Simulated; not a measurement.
# C2H8AlP: results and run times by method

C2H8AlP has 12 atoms, and is taken here as neutral and with spin multiplicity 1. A run at the CCSD(T)/def2-TZVPP level (258 basis functions) finished in 7.0 min, on 4 threads of an Arm Neoverse V1, building on an earlier run. Every run below took under ten minutes.

Neighbour distances: Al–P 2.34 Å, Al–C 1.96 Å, P–H 1.43 Å, C–H 1.10 to 1.11 Å. Single points, computed with an electronic-structure code. Hardware for each run: 4 threads of an Arm Neoverse V1.

| Method | Basis | Energy (hartree) | Correlation energy (hartree) | HOMO–LUMO gap (eV) | Dipole (D) | Wall time | Notes |
| --- | --- | --- | --- | --- | --- | --- | --- |
| PBE-D4 | def2-TZVP (184 functions) | −664.46643 | – | 4.19 | – | 1.6 s | no search from other starts; started from an earlier run |
| r²SCAN+rVV10 | 6-31G* (80 functions) | −664.60508 | – | – | 1.82 | 3.8 s | also forces |
| CAM-B3LYP-D4 | def2-TZVP (184 functions) | −664.84385 | – | 8.19 | – | 2.4 s | no search from other starts; started from an earlier run |
| PBE0-D4 | def2-TZVP (184 functions) | −664.53714 | – | 6.01 | – | 2.3 s | no search from other starts; started from an earlier run |
| ωB97M-V | def2-TZVP (184 functions) | −664.77628 | – | 9.66 | – | 8.0 s | no search from other starts; started from an earlier run |
| B2PLYP | def2-TZVP (184 functions) | −664.54431 | – | – | – | 5.0 s | 12 frozen orbitals; no search from other starts; started from an earlier run |
| MP2 | def2-TZVP (184 functions) | −663.68918 | −0.57277 | – | – | 1.6 s | 12 frozen orbitals; no search from other starts; started from an earlier run |
| RPA@PBE | def2-TZVP (184 functions) | −664.09280 | −1.02133 | – | – | 3.5 s | 12 frozen orbitals; no search from other starts; started from an earlier run |
| CCSD(T) | def2-TZVPP (258 functions) | −663.80222 | −0.68298 | – | – | 7.0 min | 12 frozen orbitals; no search from other starts; started from an earlier run |

No ratio to PBE-D4/def2-TZVP is drawn for the higher levels, because of different settings or a start from an earlier run.

The CCSD(T)/def2-TZVPP run was launched with `dft run in.yaml --threads 4 --pin off --events-out ev --progress --plain --max-ram 3916MiB`.

Each time is the wall time of a single run on a shared host, where other jobs can slow it. The program was a development build of December 2026, and later builds may differ in speed. Unless noted, its times include a search for a lower state from other starts. Results belong to these settings; their convergence is not shown here.
